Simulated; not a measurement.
# The cost of calculations on Li2In

The system is a crystal of composition Li2In. A relaxation of cell and atoms at the r²SCAN level (6 atoms, 10×10×8 k mesh) finished in 98 s, on 1 thread of an Intel Xeon 6975P-C (Granite Rapids). Every run below took under five minutes.

Starting cell: 6 atoms, space group Cmcm, edges of 5.550, 5.550 and 4.680 Å, angles of 90°, 90° and 130°, 18.41 Å³ per atom. Relaxations of cell and atoms, computed with an electronic-structure code. Settings: a 10×10×8 k mesh; no spin polarisation.
- PBE (plane waves to 420 eV with PAW): 2.8 min on 1 thread of an AMD EPYC 7R43 (Zen 3); relaxed volume 18.77 Å³/atom, no gap
- r²SCAN (plane waves to 500 eV with PAW): 98 s on 1 thread of an Intel Xeon 6975P-C (Granite Rapids); relaxed volume 18.60 Å³/atom, no gap

No ratio is drawn from the two times, since the runs differ in hardware and settings.

The r²SCAN run was launched with `dft run input.yaml --threads 1 --pin off --max-ram 2560MiB --backend cpu --events-out ev --progress --plain --runs-dir out`.

Each time is the wall time of a single run on a host shared with other jobs, which makes it rough. The times of the program are those of a development build of December 2026. The results hold for the settings shown, and need not be converged.
